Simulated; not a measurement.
# GaSi17N23: results and run times by method

The system is a supercell of composition GaSi17N23 with a charge of +1 per cell. A run at the HSE06 level (41 atoms, 1×1×1 shifted k mesh) needed 42 s, on one NVIDIA H100 GPU and 2 threads of an AMD EPYC 7R13 (Zen 3). Every run below took under a minute.

Cell: 41 atoms, edges of 7.625, 7.625 and 8.731 Å, angles of 90°, 90° and 120°, 10.72 Å³ per atom. Single point with forces, populations, fields on a grid and analysis of states, run with an electronic-structure code. Settings: plane waves to 420 eV with PAW; a 1×1×1 shifted k mesh; spin-polarised; symmetry off. HSE06 took 42 s on one NVIDIA H100 GPU and 2 threads of an AMD EPYC 7R13 (Zen 3). Result: gap 1.77 eV, largest force 0.456 eV/Å, net moment 1.00 μB.

At one k point in this cell, the results of HSE06 may be off. A busy host probably lengthened the run of HSE06.

Starting cell: 41 atoms, edges of 7.625, 7.625 and 8.731 Å, angles of 90°, 90° and 120°, 10.72 Å³ per atom. Its atoms' positions may differ from those above. Relaxation of the atoms, run with an electronic-structure code. Further output: populations. Settings: plane waves to 420 eV with PAW; a 1×1×1 shifted k mesh; spin-polarised; symmetry off. PBEsol took 40 s on 7 threads of an Arm Neoverse V2. Result: gap 0.70 eV, net moment 1.00 μB.

The HSE06 run was launched with `dft run in.yaml --threads 2 --pin off --max-ram 20900MiB --runs-dir r --events-out ev --progress --plain --backend cuda --devices 0, --max-vram 18GiB`.

Each time is the wall time of a single run on a host shared with other jobs, which makes it rough. Other jobs may have used the GPU too. The program was a development build of December 2026, and later builds may differ in speed. With spin, its times can include a search for a lower state. Gaps lie between the cell's highest filled and lowest empty level on the k mesh. The 1×1×1 mesh is coarse, and a denser one would cost more. The results hold for the settings shown, and need not be converged.
